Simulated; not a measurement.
# Timings for AlC216: PBEsol and HSE06

The system is a supercell of composition AlC216. A run at the HSE06 level (217 atoms, 1×1×1 shifted k mesh) finished in 2.8 min, on one NVIDIA GB300 GPU and 8 threads of an Arm Neoverse V2. Every run below took under five minutes.

Cell: 217 atoms, edges of 10.661 Å, angles of 90°, 5.58 Å³ per atom. Single point with forces, populations and analysis of states, computed with an electronic-structure code. Settings: plane waves to 420 eV with PAW; a 1×1×1 shifted k mesh; spin-polarised; symmetry off. HSE06 took 2.8 min on one NVIDIA GB300 GPU and 8 threads of an Arm Neoverse V2. Result: largest force 0.221 eV/Å.

At one k point in this cell, the results of HSE06 may be off.

Starting cell: 217 atoms, edges of 10.661 Å, angles of 90°, 5.58 Å³ per atom. Its atoms' positions may differ from those above. Relaxation of the atoms, computed with an electronic-structure code. Further output: populations. Settings: plane waves to 420 eV with PAW; a 1×1×1 shifted k mesh; spin-polarised; symmetry off. PBEsol took 65 s on one NVIDIA GB300 GPU and 8 threads of an Arm Neoverse V2. Result: gap 0.36 eV, net moment 1.00 μB.

The HSE06 run was launched with `dft run in.yaml --threads 8 --pin off --max-ram 118750MiB --runs-dir r --events-out ev --progress --plain --backend cuda --devices 0,`.

Times are wall-clock times, each measured once on a shared host, where other jobs can slow it. Other jobs may have used the GPU too. The program was a development build of December 2026, and later builds may differ in speed. With spin, its times can include a search for a lower state. Gaps lie between the cell's highest filled and lowest empty level on the k mesh. Some runs may not have reached the lowest state. Results belong to these settings; their convergence is not shown here.
